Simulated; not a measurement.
# Timings for TiH2OCl3F: PBE and B3LYP

TiH2OCl3F has 8 atoms, and is taken here as neutral and with spin multiplicity 1. A geometry optimisation at the B3LYP-D4/def2-SVP level (123 basis functions) finished in 26 s, on 4 threads of an Arm Neoverse V1. Every run below took under a minute.

Neighbour distances at the start: Ti–Cl 2.17 to 2.18 Å, Ti–F 1.79 Å, O–H 0.97 to 0.99 Å. No bond of normal length joins TiCl3F and H2O, which come within 2.12 Å. Geometry optimisation, computed with an electronic-structure code. Settings: def2-SVP (123 functions). B3LYP-D4 took 26 s on 4 threads of an Arm Neoverse V1. Result: energy −2406.01789 hartree, dipole 3.92 D.

Neighbour distances at the start: Ti–Cl 2.17 to 2.19 Å, Ti–F 1.80 Å, O–H 0.98 to 0.99 Å. No bond of normal length joins TiCl3F and H2O, which come within 2.12 Å. Geometry optimisation, run with an electronic-structure code. Settings: def2-SVP (123 functions). PBE-D4 took 42 s on 4 threads of an Arm Neoverse V1. Result: energy −2405.01462 hartree, dipole 3.58 D.

The B3LYP-D4 run was launched with `dft run input.yaml --threads 4 --pin off --max-ram 5120MiB --backend cpu --events-out ev --progress --plain --runs-dir out`.

Times are wall-clock times, each measured once on a host shared with other jobs, which makes it rough. The times of the program are those of a development build of December 2026. Unless noted, its times include a search for a lower state from other starts. The results hold for the settings shown, and need not be converged.
